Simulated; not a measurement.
# The cost of calculations on MgHg

The system is a crystal of composition MgHg. A relaxation of cell and atoms at the r²SCAN level (2 atoms, 16×16×16 k mesh) took 44 s, on 1 thread of an Arm Neoverse V2. Every run below took under a minute.

Starting cell: 2 atoms, space group Pm-3m, edges of 3.447 Å, angles of 90°, 20.48 Å³ per atom. Relaxations of cell and atoms, run with an electronic-structure code. Settings: a 16×16×16 k mesh; no spin polarisation. Each run used 1 thread of an Arm Neoverse V2.

| Method | Basis | Relaxed volume (Å³/atom) | Gap (eV) | Wall time |
| --- | --- | --- | --- | --- |
| PBE | PAW, 420 eV | 21.48 | none | 21 s |
| r²SCAN | PAW, 500 eV | 20.56 | none | 44 s |

No ratio is drawn from the two times, since the runs differ in settings.

The r²SCAN run was launched with `dft run input.yaml --threads 1 --pin off --max-ram 2560MiB --backend cpu --events-out ev --progress --plain --runs-dir out`.

Each time is the wall time of a single run on a host shared with other jobs, which makes it rough. The program was a development build of December 2026, and later builds may differ in speed. Results belong to these settings; their convergence is not shown here.
